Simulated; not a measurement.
Timings for SiH5OF3: PBE, CCSD(T) and more

SiH5OF3 has 10 atoms, and is taken here as neutral and with spin multiplicity 1. A run at the CCSD(T)/def2-TZVPP level (236 basis functions) needed 68 s, on 8 threads of a virtual AMD Turin.

Neighbour distances: Si–F 1.59 to 1.61 Å, Si–H 1.47 Å, F–H 0.96 Å, O–H 0.96 to 0.97 Å. No bond of normal length joins SiH2F2, HF and H2O, which come within 1.58 Å. The geometry need not be a minimum. Single points, run with an electronic-structure code. Each run used 8 threads of a virtual AMD Turin.

Method     Basis                       Energy (hartree)  Correlation energy (hartree)  HOMO–LUMO gap (eV)  Wall time  Notes
BLYP-D4    def2-TZVPP (236 functions)  −667.55387        –                             –                   1.6 s
PBE-D4     def2-TZVPP (236 functions)  −667.06670        –                             –                   1.6 s
B97M-V     def2-TZVPP (236 functions)  −667.37410        –                             –                   3.6 s
r²SCAN-D4  def2-TZVPP (236 functions)  −667.39996        –                             –                   2.0 s
HF         STO-3G (34 functions)       −656.42703        –                             –                   0.30 s
B3LYP-D4   def2-TZVPP (236 functions)  −667.62490        –                             –                   2.1 s
PBE0-D4    def2-TZVPP (236 functions)  −667.09668        –                             9.71                2.2 s
ωB97M-V    def2-TZVPP (236 functions)  −667.45990        –                             –                   4.0 s
B2PLYP     def2-TZVPP (236 functions)  −667.26402        –                             –                   3.3 s      9 frozen orbitals
MP2        def2-QZVPP (448 functions)  −666.65656        −1.27115                      –                   9.6 s      9 frozen orbitals
RPA@PBE    def2-TZVPP (236 functions)  −667.08201        −1.79006                      –                   3.2 s      9 frozen orbitals
CCSD(T)    def2-TZVPP (236 functions)  −666.57536        −1.21757                      –                   68 s       9 frozen orbitals

At the same numerical settings on the same kind of machine, B2PLYP/def2-TZVPP took about 2.1 times as long as PBE-D4/def2-TZVPP, RPA@PBE/def2-TZVPP about 2.1 times and CCSD(T)/def2-TZVPP about 44 times. No ratio to PBE-D4/def2-TZVPP is drawn for MP2/def2-QZVPP, since the runs differ in settings.

The CCSD(T)/def2-TZVPP run was launched with:
    dft run in.yaml --threads 8 --pin off --events-out ev --progress --plain --max-ram 19148MiB

Times are wall-clock times, each measured once on a shared host, where other jobs can slow it. The program was a development build of December 2026, and later builds may differ in speed. Unless noted, its times include a search for a lower state from other starts. Results belong to these settings; their convergence is not shown here.
